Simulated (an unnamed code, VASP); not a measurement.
What r²SCAN cost for Lu2GaN3

The system is a crystal of composition Lu2GaN3. A relaxation of cell and atoms at the r²SCAN+rVV10 level (6 atoms, 6×6×6 k mesh) finished in 60 min in VASP, with 1 MPI rank on an AMD EPYC (Zen 5).

Starting cell: 6 atoms, space group R-3m, edges of 4.358 Å, angles of 82.3°, 13.45 Å³ per atom. Relaxation of cell and atoms, run with VASP 6.6.1. Settings: plane waves to 600 eV with PAW (Ga_d, Lu, N); a 6×6×6 k mesh; no spin polarisation. r²SCAN+rVV10 took 60 min with 1 MPI rank on an AMD EPYC (Zen 5). Result: relaxed volume 13.46 Å³/atom, no gap.

The time of r²SCAN+rVV10 includes a first step with PBE, which took 2.0 min.

Starting cell: 6 atoms, space group R-3m, edges of 4.723 Å, angles of 60.8°, 12.65 Å³ per atom. Relaxation of cell and atoms, computed with the unnamed code. Settings: plane waves to 420 eV with PAW; a 6×6×6 k mesh; no spin polarisation; PBEsol. Result: relaxed volume 13.45 Å³/atom, no gap.

Each step of the r²SCAN+rVV10 run was launched with:
    mpirun -np 1 vasp_std > vasp.out

Each time is the wall time of a single run on a host shared with other jobs, which makes it rough. The results hold for the settings shown, and need not be converged.
